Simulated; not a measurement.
# Timings for Zn2SiN2H8O3: PBE, CCSD(T) and more

Zn2SiN2H8O3 has 16 atoms, and is taken here as neutral and with spin multiplicity 1. A run at the CCSD(T)/def2-TZVPP level (437 basis functions) took 37 s, on one NVIDIA H100 GPU and 5 threads of an AMD EPYC 7R13 (Zen 3). Every run below took under a minute.

Neighbour distances include: Zn–O 1.75 to 2.08 Å, Zn–N 1.92 Å, Si–O 1.73 Å, Si–N 1.77 to 2.10 Å. The geometry need not be a minimum. Single points, run with an electronic-structure code.

| Method | Basis | Energy (hartree) | Correlation energy (hartree) | HOMO–LUMO gap (eV) | Wall time | Hardware | Notes |
| --- | --- | --- | --- | --- | --- | --- | --- |
| BLYP-D4 | def2-TZVPP (437 functions) | −4188.71765 | – | – | 5.0 s | 1 × NVIDIA H100 + 5 threads, AMD EPYC 7R13 (Zen 3) |  |
| PBE-D4 | def2-TZVPP (437 functions) | −4187.55187 | – | – | 6.0 s | 1 × NVIDIA H100 + 5 threads, AMD EPYC 7R13 (Zen 3) |  |
| B97M-V | def2-TZVPP (437 functions) | −4187.72167 | – | – | 7.0 s | 1 × NVIDIA H100 + 5 threads, AMD EPYC 7R13 (Zen 3) |  |
| r²SCAN-D4 | def2-TZVPP (437 functions) | −4188.38260 | – | – | 6.5 s | 1 × NVIDIA H100 + 5 threads, AMD EPYC 7R13 (Zen 3) |  |
| HF | STO-3G (78 functions) | −4133.88086 | – | – | 14 s | 5 threads, AMD EPYC 7R13 (Zen 3) |  |
| B3LYP-D4 | def2-TZVPP (437 functions) | −4188.74326 | – | – | 6.0 s | 1 × NVIDIA H100 + 5 threads, AMD EPYC 7R13 (Zen 3) |  |
| PBE0-D4 | def2-TZVPP (437 functions) | −4187.61514 | – | 5.59 | 7.0 s | 1 × NVIDIA H100 + 5 threads, AMD EPYC 7R13 (Zen 3) |  |
| ωB97M-V | def2-TZVPP (437 functions) | −4188.27418 | – | – | 10 s | 1 × NVIDIA H100 + 5 threads, AMD EPYC 7R13 (Zen 3) |  |
| PBE-QIDH | def2-TZVPP (437 functions) | −4186.99370 | – | – | 8.0 s | 1 × NVIDIA H100 + 5 threads, AMD EPYC 7R13 (Zen 3) | 28 frozen orbitals |
| MP2 | def2-QZVPP (795 functions) | −4185.60198 | −2.50215 | – | 11 s | 1 × NVIDIA H100 + 5 threads, AMD EPYC 7R13 (Zen 3) | 28 frozen orbitals |
| RPA@PBE | def2-TZVPP (437 functions) | −4186.13590 | −3.31131 | – | 12 s | 1 × NVIDIA H100 + 5 threads, AMD EPYC 7R13 (Zen 3) | 28 frozen orbitals |
| CCSD(T) | def2-TZVPP (437 functions) | −4185.32233 | −2.33503 | – | 37 s | 1 × NVIDIA H100 + 5 threads, AMD EPYC 7R13 (Zen 3) | 28 frozen orbitals |

No ratio to PBE-D4/def2-TZVPP is drawn for the higher levels, because of different settings or a GPU on a shared host. A busy host probably lengthened the runs of HF/STO-3G and PBE0-D4/def2-TZVPP.

The CCSD(T)/def2-TZVPP run was launched with `dft run in.yaml --threads 5 --pin off --events-out ev --progress --plain --max-ram 66560MiB --backend cuda --devices 0, --max-vram 37GiB`.

Each time is the wall time of a single run on a shared host, where other jobs can slow it. Other jobs may have used the GPU too. The times of the program are those of a development build of December 2026. Unless noted, its times include a search for a lower state from other starts. The results hold for the settings shown, and need not be converged.
